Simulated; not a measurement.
# What LDA and CCSD(T) cost for CH6OSiZn

CH6OSiZn (SMILES O[CH]([SiH3])[ZnH]) has 10 atoms, and is taken here as neutral and with spin multiplicity 1. A run at the CCSD(T)/def2-TZVPP level (252 basis functions) took 2.8 min, on 4 threads of an Arm Neoverse V1.

Neighbour distances include: Zn–C 1.97 Å, Si–C 1.87 Å, C–O 1.44 Å, Zn–H 1.54 Å. Single points, run with an electronic-structure code. Each run used 4 threads of an Arm Neoverse V1.

| Method | Basis | Energy (hartree) | Correlation energy (hartree) | HOMO–LUMO gap (eV) | Dipole (D) | Wall time | Notes |
| --- | --- | --- | --- | --- | --- | --- | --- |
| LDA | def2-TZVPP (252 functions) | −2180.84681 | – | 4.38 | – | 1.4 s |  |
| revPBE-D4 | def2-TZVPP (252 functions) | −2185.64539 | – | 4.50 | – | 2.3 s |  |
| B97M-V | def2-TZVPP (252 functions) | −2185.38699 | – | 4.85 | – | 10 s |  |
| r²SCAN-D4 | def2-TZVPP (252 functions) | −2185.73683 | – | 5.02 | 1.25 | 5.5 s | also forces |
| HSE06-D4 | def2-TZVPP (252 functions) | −2185.32636 | – | 5.69 | – | 4.2 s |  |
| PBE0-D4 | def2-TZVPP (252 functions) | −2185.34124 | – | 6.45 | – | 3.9 s |  |
| r²SCAN0-D4 | def2-TZVPP (252 functions) | −2185.67823 | – | 6.80 | – | 6.5 s |  |
| B2PLYP | def2-TZVPP (252 functions) | −2185.34779 | – | – | – | 6.5 s | 16 frozen orbitals |
| MP2 | def2-QZVPP (464 functions) | −2184.15726 | −1.13726 | – | – | 23 s | 16 frozen orbitals |
| RPA@PBE | def2-TZVPP (252 functions) | −2184.46422 | −1.57889 | – | – | 6.0 s | 16 frozen orbitals |
| CCSD(T) | def2-TZVPP (252 functions) | −2184.05053 | −1.08639 | – | – | 2.8 min | 16 frozen orbitals |

With matching settings and hardware, B2PLYP/def2-TZVPP took about 4.5 times as long as LDA/def2-TZVPP, RPA@PBE/def2-TZVPP about 4.1 times and CCSD(T)/def2-TZVPP about 120 times. No ratio to LDA/def2-TZVPP is drawn for r²SCAN-D4/def2-TZVPP or MP2/def2-QZVPP, since the runs differ in settings.

The CCSD(T)/def2-TZVPP run was launched with `dft run in.yaml --threads 4 --pin off --events-out ev --progress --plain --max-ram 10444MiB`.

Times are wall-clock times, each measured once on a shared host, where other jobs can slow it. The program was a development build of December 2026, and later builds may differ in speed. Unless noted, its times include a search for a lower state from other starts. Results belong to these settings; their convergence is not shown here.
